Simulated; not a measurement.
# What PBE0 and RPA@PBE cost for C2H10AsGaO

C2H10AsGaO has 15 atoms, and is taken here as neutral and with spin multiplicity 1. A run at the RPA@PBE/aug-cc-pVTZ level (486 basis functions) finished in 44 s, on 4 threads of an Arm Neoverse V1. Every run below took under a minute.

Neighbour distances include: Ga–As 2.93 Å, Ga–O 2.12 Å, Ga–C 2.00 Å, C–O 1.41 to 1.47 Å. Single points, run with an electronic-structure code. Hardware for each run: 4 threads of an Arm Neoverse V1.
- PBE0 (cc-pVQZ, 601 functions; also forces): 42 s; energy −4317.55149 hartree, HOMO–LUMO gap 6.97 eV, dipole 2.08 D
- RPA@PBE (aug-cc-pVTZ, 486 functions; 21 frozen orbitals): 44 s; energy −4315.59299 hartree, correlation energy −1.75335 hartree

No cost ratio is given, since the runs differ in settings.

The RPA@PBE/aug-cc-pVTZ run was launched with `dft run input.yaml --threads 4 --pin off --max-ram 10800MiB --backend cpu --events-out ev --progress --plain --runs-dir out`.

Each time is the wall time of a single run on a shared host, where other jobs can slow it. The times of the program are those of a development build of December 2026. Unless noted, its times include a search for a lower state from other starts. Results belong to these settings; their convergence is not shown here.
